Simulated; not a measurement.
# What PBE and CCSD(T) cost for CH8GeOSSi

CH8GeOSSi (SMILES CO[SiH2][S][GeH3]) has 13 atoms, and is taken here as neutral and with spin multiplicity 1. A run at the CCSD(T)/def2-TZVPP level (306 basis functions) finished in 7.0 s, on one NVIDIA H100 GPU and 2 threads of an AMD EPYC 7R13 (Zen 3). Every run below took under ten seconds.

Neighbour distances include: Ge–S 2.23 Å, Si–S 2.11 Å, Si–O 1.64 Å, C–O 1.41 Å. Single points, run with an electronic-structure code. Hardware for each run: one NVIDIA H100 GPU and 2 threads of an AMD EPYC 7R13 (Zen 3).

| Method | Basis | Energy (hartree) | Correlation energy (hartree) | HOMO–LUMO gap (eV) | Dipole (D) | Wall time | Notes |
| --- | --- | --- | --- | --- | --- | --- | --- |
| PBE-D4 | def2-TZVPP (306 functions) | −2882.20116 | – | 5.15 | 1.95 | 3.3 s | also forces |
| r²SCAN-D4 | def2-TZVPP (306 functions) | −2882.85418 | – | 5.74 | 2.06 | 2.5 s | also forces |
| B3LYP-D4 | def2-TZVPP (306 functions) | −2883.08705 | – | 6.73 | 2.04 | 3.1 s | also forces |
| PBE0-D4 | def2-TZVPP (306 functions) | −2882.32951 | – | 7.24 | – | 2.4 s |  |
| ωB97X-V | def2-TZVPP (306 functions) | −2882.64614 | – | 11.62 | – | 3.1 s |  |
| B2PLYP | def2-TZVPP (306 functions) | −2882.26860 | – | – | – | 2.7 s | 21 frozen orbitals |
| MP2 | def2-QZVPP (583 functions) | −2880.73662 | −1.29301 | – | – | 7.0 s | 21 frozen orbitals |
| CCSD(T) | def2-TZVPP (306 functions) | −2880.44285 | −1.06757 | – | – | 7.0 s | 21 frozen orbitals |

No ratio to PBE-D4/def2-TZVPP is drawn for the higher levels, because of different settings or a GPU on a shared host.

The CCSD(T)/def2-TZVPP run was launched with `dft run in.yaml --threads 2 --pin off --events-out ev --progress --plain --max-ram 22528MiB --backend cuda --devices 0, --max-vram 18GiB`.

Times are wall-clock times, each measured once on a shared host, where other jobs can slow it. Other jobs may have used the GPU too. The times of the program are those of a development build of December 2026. Unless noted, its times include a search for a lower state from other starts. Results belong to these settings; their convergence is not shown here.
